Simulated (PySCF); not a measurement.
C6H4FN: results and run times by method

C6H4FN (SMILES C=C=C=CC(F)C#N) has 12 atoms, and is taken here as neutral and with spin multiplicity 1. An NMR calculation at the PBE0/pcSseg-1 level (156 basis functions) took 13 s in PySCF, on 1 thread of an Arm Neoverse V2. Every run below took under a minute.

Neighbour distances: C–F 1.38 Å, C–N 1.14 Å, C–C 1.26 to 1.51 Å, C–H 1.08 to 1.10 Å. NMR calculations, run with PySCF 2.14.0 (with in-house routines). Settings: pcSseg-1 (156 functions); density fitting. Each one ran with 1 thread of an Arm Neoverse V2.

Method  Mean C shielding (ppm)  Mean H shielding (ppm)  HOMO–LUMO gap (eV)  Wall time  Notes
KT3     62.7                    25.65                   3.54                10 s       continuum solvent, dichloromethane
PBE0    55.0                    25.79                   5.35                13 s       also field gradients

No cost ratio is given, since the runs differ in settings.

Each time is the wall time of a single run on a shared host, where other jobs can slow it. Results belong to these settings; their convergence is not shown here.
